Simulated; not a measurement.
# Cd6H18Te6: results and run times by method

Cd6H18Te6 has 30 atoms, and is taken here with a charge of −1 and with spin multiplicity 2. A run at the PBE0-D4/def2-TZVP level (648 basis functions) needed 14 s, on one NVIDIA H100 GPU and 2 threads of an AMD EPYC 7R13 (Zen 3), building on an earlier run. Every run below took under five minutes.

Neighbour distances include: Cd–Te 2.89 to 3.10 Å, Cd–Cd 3.19 to 3.20 Å, Te–H 1.68 Å, Cd–H 1.72 to 1.73 Å. No bond of normal length joins Cd6H12Te6, H2, H2 and H2, which come within 2.60 Å. Single points, run with an electronic-structure code. Settings: def2-TZVP (648 functions); unrestricted; no search from other starts; density fitting; core potential; started from an earlier run. Hardware for each run: one NVIDIA H100 GPU and 2 threads of an AMD EPYC 7R13 (Zen 3).

| Method | Energy (hartree) | Wall time |
| --- | --- | --- |
| PBE-D4 | −2625.74911 | 1.8 min |
| PBE0-D4 | −2625.81645 | 14 s |

No ratio is drawn from the two times, because of a start from an earlier run.

The PBE0-D4 run was launched with `dft run in.yaml --threads 2 --pin off --events-out ev --progress --plain --max-ram 32768MiB --backend cuda --devices 0, --max-vram 18GiB`.

Times are wall-clock times, each measured once on a shared host, where other jobs can slow it. Other jobs may have used the GPU too. The program was a development build of December 2026, and later builds may differ in speed. The results hold for the settings shown, and need not be converged.
